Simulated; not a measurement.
Timings for Ti16CuSi32: LDA, r²SCAN and more

The system is a supercell of composition Ti16CuSi32. A run at the r²SCAN level (49 atoms, 2×2×2 k mesh) needed 36 s, on 8 threads of an Intel Xeon Platinum 8259CL (Cascade Lake). Every run below took under a minute.

Cell: 49 atoms, edges of 9.568, 9.568 and 9.814 Å, angles of 104.3°, 104.3° and 119.7°, 13.89 Å³ per atom. Single points with forces, run with an electronic-structure code. Settings: a 2×2×2 k mesh; no spin polarisation. Hardware for each run: 8 threads of an Intel Xeon Platinum 8259CL (Cascade Lake).

Method  Basis                         Gap (eV)  Largest force (eV/Å)  Wall time
LDA     PAW (an earlier set), 420 eV  none      0.220                 16 s
PBEsol  PAW (an earlier set), 420 eV  none      0.136                 14 s
r²SCAN  PAW (an earlier set), 500 eV  none      0.144                 36 s

No ratio to LDA is drawn for r²SCAN, since the runs differ in settings.

The r²SCAN run was launched with:
    dft run input.yaml --threads 8 --pin off --max-ram 18841MiB --backend cpu --events-out ev --progress --plain --runs-dir out

Times are wall-clock times, each measured once on a host shared with other jobs, which makes it rough. The times of the program are those of a development build of December 2026. Results belong to these settings; their convergence is not shown here.
